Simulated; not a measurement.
How long does HSE06 take for BeC23?

The system is a supercell of composition BeC23 with a charge of −2 per cell. A run at the HSE06 level (24 atoms, 1×1×1 shifted k mesh) took 5.9 s, on one NVIDIA H100 GPU and 4 threads of an AMD EPYC 7R13 (Zen 3). Every run below took under ten seconds.

Cell: 24 atoms, edges of 5.026, 5.026 and 7.539 Å, angles of 60°, 5.61 Å³ per atom. Single points with forces, populations and analysis of states, run with an electronic-structure code. Settings: a 1×1×1 shifted k mesh; no spin polarisation; symmetry off.

Method  Basis        Gap (eV)  Largest force (eV/Å)  Wall time  Hardware
r²SCAN  PAW, 500 eV  3.84      0.208                 3.4 s      4 threads, AMD EPYC 7R13 (Zen 3)
HSE06   PAW, 420 eV  –         0.151                 5.9 s      1 × NVIDIA H100 + 4 threads, AMD EPYC 7R13 (Zen 3)

No cost ratio is given, since the runs differ in hardware and settings. At one k point in this cell, the results of HSE06 may be off.

The HSE06 run was launched with:
    dft run in.yaml --threads 4 --pin off --max-ram 42750MiB --runs-dir r --events-out ev --progress --plain --backend cuda --devices 0, --max-vram 37GiB

Times are wall-clock times, each measured once on a host shared with other jobs, which makes it rough. Other jobs may have used the GPU too. The times of the program are those of a development build of December 2026. Gaps lie between the cell's highest filled and lowest empty level on the k mesh. The 1×1×1 mesh is coarse, and a denser one would cost more. Results belong to these settings; their convergence is not shown here.
